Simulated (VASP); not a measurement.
Na2C2O6 at 2 levels of theory: results, times and hardware

The system is a supercell of composition Na2C2O6 with a charge of +2 per cell. A run at the r²SCAN level (10 atoms, 6×5×5 shifted k mesh) needed 27 min in VASP, with 1 MPI rank on an AMD EPYC (Zen 5).

Cell: 10 atoms, edges of 4.885, 5.100 and 6.355 Å, angles of 117.3°, 115.6° and 60.2°, 11.78 Å³ per atom. Single points with forces, stress and fields on a grid, run with VASP 6.6.1. Settings: no spin polarisation. Each run used 1 MPI rank on an AMD EPYC (Zen 5).

Method  Basis                      k mesh         Largest force (eV/Å)  Wall time
PBE     PAW (C, Na_pv, O), 520 eV  5×4×4 shifted  4.369                 3.1 min
r²SCAN  PAW (C, Na_pv, O), 580 eV  6×5×5 shifted  4.952                 27 min

No ratio is drawn from the two times, since the runs differ in settings. The forces show that the atoms are well away from equilibrium. The time of r²SCAN includes a first step with PBE, which took 6.8 min.

Each step of the r²SCAN run was launched with:
    mpirun -np 1 vasp_std > vasp.out

Times are wall-clock times, each measured once on a shared host, where other jobs can slow it. The results hold for the settings shown, and need not be converged.
